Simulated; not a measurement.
# TaH at 15 levels of theory: results, times and hardware

TaH has 2 atoms, and is taken here with a charge of +1 and with spin multiplicity 4, which need not be its ground state. A run at the full CI/def2-TZVP level (46 basis functions) finished in 2.9 min, on 1 thread of an Arm Neoverse V2.

Neighbour distances: Ta–H 1.73 Å. The geometry need not be a minimum. Single points, computed with an electronic-structure code. Settings: unrestricted; core potential.

| Method | Basis | Energy (hartree) | Correlation energy (hartree) | Wall time | Hardware | Notes |
| --- | --- | --- | --- | --- | --- | --- |
| PBE | def2-TZVP (46 functions) | −57.19318 | – | 12 s | 1 thread, Arm Neoverse V2 |  |
| B97M-V | def2-TZVP (46 functions) | −57.17701 | – | 47 s | 1 thread, Arm Neoverse V2 |  |
| r²SCAN | def2-TZVP (46 functions) | −57.20427 | – | 22 s | 1 thread, Arm Neoverse V2 |  |
| HF | def2-TZVP (46 functions) | −56.63618 | – | 1.2 s | 1 thread, Arm Neoverse V2 |  |
| B3LYP | def2-TZVP (46 functions) | −57.19557 | – | 7.5 s | 1 thread, Arm Neoverse V2 |  |
| PBE0 | def2-TZVP (46 functions) | −57.16162 | – | 4.7 s | 1 thread, Arm Neoverse V2 |  |
| ωB97M-V | def2-TZVP (46 functions) | −57.08165 | – | 26 s | 1 thread, Arm Neoverse V2 |  |
| B2PLYP | def2-TZVP (46 functions) | −56.98635 | – | 6.5 s | 1 thread, Arm Neoverse V2 | 4 frozen orbitals |
| MP2 | def2-TZVP (46 functions) | −56.85096 | −0.21478 | 1.8 s | 1 thread, Arm Neoverse V2 | no frozen orbitals; also forces |
| RPA@PBE | def2-TZVP (46 functions) | −56.76917 | −0.14647 | 13 s | 1 thread, Arm Neoverse V2 | 4 frozen orbitals |
| CCSD(T) | def2-TZVP (46 functions) | −56.70045 | −0.06427 | 8.0 s | 1 thread, Arm Neoverse V2 | 4 frozen orbitals |
| CCSD(T) | def2-QZVPP (111 functions) | −56.71717 | −0.07685 | 15 s | 1 × NVIDIA H100 + 2 threads, AMD EPYC 7R13 (Zen 3) | 4 frozen orbitals |
| CCSDT | def2-TZVP (46 functions) | −56.70085 | −0.06466 | 16 s | 1 thread, Arm Neoverse V2 | 4 frozen orbitals |
| CCSDT(Q) | def2-TZVP (46 functions) | −56.70087 | −0.06469 | 18 s | 1 thread, Arm Neoverse V2 | 4 frozen orbitals |

No ratio to PBE/def2-TZVP is drawn for the higher levels, because of different hardware or settings or searches for a lower state. CCSDT(Q)/def2-TZVP lies 0.42 millihartree below CCSD(T)/def2-TZVP.

Another geometry was used too. No bond of normal length joins Ta and H, which come within 5.83 Å. The geometry need not be a minimum. Single points, run with an electronic-structure code. Settings: def2-TZVP (46 functions); core potential. Each run used 1 thread of an Arm Neoverse V2.

| Method | Energy (hartree) | Wall time | Notes |
| --- | --- | --- | --- |
| PBE | −57.09154 | 33 s | unrestricted |
| SC-NEVPT2(5,5) | −56.59264 | 4.1 s | frozen core; restricted open-shell |
| full CI | −56.59976 | 2.9 min | 4 frozen orbitals; restricted open-shell |

No ratio to PBE is drawn for SC-NEVPT2(5,5) or full CI, since the runs differ in settings. ⟨S²⟩ of the unrestricted determinant reaches 4.75, against 3.75 for a pure spin state.

The full CI/def2-TZVP run was launched with `dft run in.yaml --threads 1 --pin off --events-out ev --progress --plain --max-ram 2393MiB`.

Each time is the wall time of a single run on a shared host, where other jobs can slow it. Other jobs may have used the GPU too. The times of the program are those of a development build of December 2026. Unless noted, its times include a search for a lower state from other starts. Results belong to these settings; their convergence is not shown here.
